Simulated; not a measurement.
# Timings for Ni2C: PBEsol and r²SCAN

The system is a crystal of composition Ni2C. A relaxation of cell and atoms at the r²SCAN level (6 atoms, 6×6×4 k mesh) finished in 3.2 min, on 2 threads of a virtual AMD Turin (Zen 5).

Starting cell: 6 atoms, space group P6_3/mmc, edges of 3.659, 3.659 and 4.633 Å, angles of 90°, 90° and 120°, 8.95 Å³ per atom. Relaxation of cell and atoms, computed with an electronic-structure code. Further output: populations. Settings: plane waves to 500 eV with PAW; a 6×6×4 k mesh; spin-polarised. r²SCAN took 3.2 min on 2 threads of a virtual AMD Turin (Zen 5). Result: relaxed volume 9.21 Å³/atom, no gap, net moment 0.12 μB.

Starting cell: 6 atoms, space group P6_3/mmc, edges of 3.192, 3.192 and 6.146 Å, angles of 90°, 90° and 120°, 9.04 Å³ per atom. Relaxation of cell and atoms, run with an electronic-structure code. Settings: plane waves to 420 eV with PAW; a 12×12×6 k mesh; no spin polarisation. PBEsol took 72 s on 2 threads of an Intel Xeon at 2.5 GHz (Skylake/Cascade Lake). Result: relaxed volume 9.01 Å³/atom, no gap.

The r²SCAN run was launched with `dft run input.yaml --threads 2 --pin off --max-ram 5120MiB --backend cpu --events-out ev --progress --plain --runs-dir out`.

Times are wall-clock times, each measured once on a host shared with other jobs, which makes it rough. The program was a development build of December 2026, and later builds may differ in speed. With spin, its times can include a search for a lower state. Some runs may not have reached the lowest state. Results belong to these settings; their convergence is not shown here.
